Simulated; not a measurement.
B3H2 at 3 levels of theory: results, times and hardware

B3H2 has 5 atoms, and is taken here with a charge of −1 and with spin multiplicity 3, which need not be its ground state. A run at the PBE0-D4/def2-TZVPD level (129 basis functions) needed 10 s, on 4 threads of an Arm Neoverse N1. Every run below took under a minute.

Neighbour distances: B–B 1.53 to 1.94 Å, B–H 1.18 Å. Single points, computed with an electronic-structure code. Settings: def2-TZVPD (129 functions); unrestricted; no search from other starts. Each run used 4 threads of an Arm Neoverse N1.

Method     Energy (hartree)  Wall time  Notes
PBE-D4     −75.47692         3.2 s      started from an earlier run
r²SCAN-D4  −75.55379         6.5 s      started from an earlier run
PBE0-D4    −75.49107         10 s

No ratio to PBE-D4 is drawn for r²SCAN-D4 or PBE0-D4, because of different settings or a start from an earlier run. The highest filled level lies above zero in at least one run, where the extra charge is then held only by the finite basis.

The PBE0-D4 run was launched with:
    dft run in.yaml --threads 4 --pin off --events-out ev --progress --plain --max-ram 3916MiB

Each time is the wall time of a single run on a host shared with other jobs, which makes it rough. The times of the program are those of a development build of December 2026. The results hold for the settings shown, and need not be converged.
